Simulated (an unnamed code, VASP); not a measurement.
# PbGeS2: results and run times by method

The system is a crystal of composition PbGeS2. A run at the HSE06 level (4 atoms, 4×4×2 k mesh) needed 25 min in VASP, with 1 MPI rank on an Intel Xeon.

Cell: 4 atoms, space group P4/mmm, edges of 4.050, 4.050 and 5.734 Å, angles of 90°, 23.51 Å³ per atom. Single points with forces and stress, run with VASP 6.6.1. Settings: no spin polarisation. Hardware for each run: 1 MPI rank on an Intel Xeon.

| Method | Basis | k mesh | Gap (eV) | Pressure (GPa) | Wall time |
| --- | --- | --- | --- | --- | --- |
| PBE | PAW (Ge_d, Pb_d, S), 500 eV | 6×6×4 | 0.11 | 1.0 | 34 s |
| r²SCAN | PAW (Ge_d, Pb_d, S), 550 eV | 4×4×4 | 0.08 | −0.2 | 88 s |
| HSE06 | PAW (Ge_d, Pb_d, S), 410 eV | 4×4×2 | 0.03 | 0.3 | 25 min |

No ratio to PBE is drawn for r²SCAN or HSE06, since the runs differ in settings. The times of r²SCAN and HSE06 include a first step with PBE, which took 23 s and 11 s.

The cell is the same as above. Single points with forces, stress and bands on a path, run with the unnamed code. Settings: no spin polarisation. Each one ran with 2 threads of an Intel Xeon Platinum 8488C (Sapphire Rapids).

| Method | Basis | k mesh | Gap (eV) | Pressure (GPa) | Notes |
| --- | --- | --- | --- | --- | --- |
| PBE | PAW, 420 eV | 6×6×4 | none | 1.1 | also fields on a grid |
| r²SCAN | PAW, 500 eV | 6×6×4 | 0.10 | 0.0 |  |
| HSE06 | PAW, 420 eV | 4×4×4 | 0.03 | −0.3 |  |

No ratio to PBE is drawn for r²SCAN or HSE06, since the runs differ in settings.

Starting cell: 4 atoms, space group P4/mmm, edges of 4.079, 4.079 and 5.759 Å, angles of 90°, 23.95 Å³ per atom. Relaxation of cell and atoms, computed with VASP 6.6.1. Settings: plane waves to 550 eV with PAW (Ge_d, Pb_d, S); a 6×6×4 k mesh; no spin polarisation. r²SCAN took 8.3 min with 1 MPI rank on an Intel Xeon. Result: relaxed volume 23.50 Å³/atom, gap 0.10 eV.

The time of r²SCAN includes a first relaxation with PBE, which took 72 s.

Each step of the HSE06 (VASP) run was launched with `mpirun -np 1 vasp_std > vasp.out`.

Times are wall-clock times, each measured once on a shared host, where other jobs can slow it. The unnamed code was a development build of December 2026. Gaps are read on the k mesh, which can miss the band edges. The results hold for the settings shown, and need not be converged.
